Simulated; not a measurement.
# What PBE and r²SCAN cost for CaY

The system is a periodic cell of composition CaY. A relaxation of cell and atoms at the r²SCAN level (2 atoms, 16×16×10 k mesh) needed 5.9 min, on 1 thread of an Arm Neoverse V2.

Starting cell: 2 atoms, edges of 3.537, 3.537 and 6.176 Å, angles of 90.2°, 90.2° and 112°, 35.81 Å³ per atom. Relaxations of cell and atoms, computed with an electronic-structure code. Settings: a 16×16×10 k mesh; no spin polarisation.

| Method | Basis | Relaxed volume (Å³/atom) | Gap (eV) | Wall time | Hardware |
| --- | --- | --- | --- | --- | --- |
| PBE | PAW, 420 eV | 35.92 | none | 2.4 min | 1 thread, Arm Neoverse V1 |
| r²SCAN | PAW, 500 eV | 36.43 | none | 5.9 min | 1 thread, Arm Neoverse V2 |

No ratio is drawn from the two times, since the runs differ in hardware and settings.

The r²SCAN run was launched with `dft run input.yaml --threads 1 --pin off --max-ram 3072MiB --backend cpu --events-out ev --progress --plain --runs-dir out`.

Times are wall-clock times, each measured once on a host shared with other jobs, which makes it rough. The program was a development build of December 2026, and later builds may differ in speed. The results hold for the settings shown, and need not be converged.
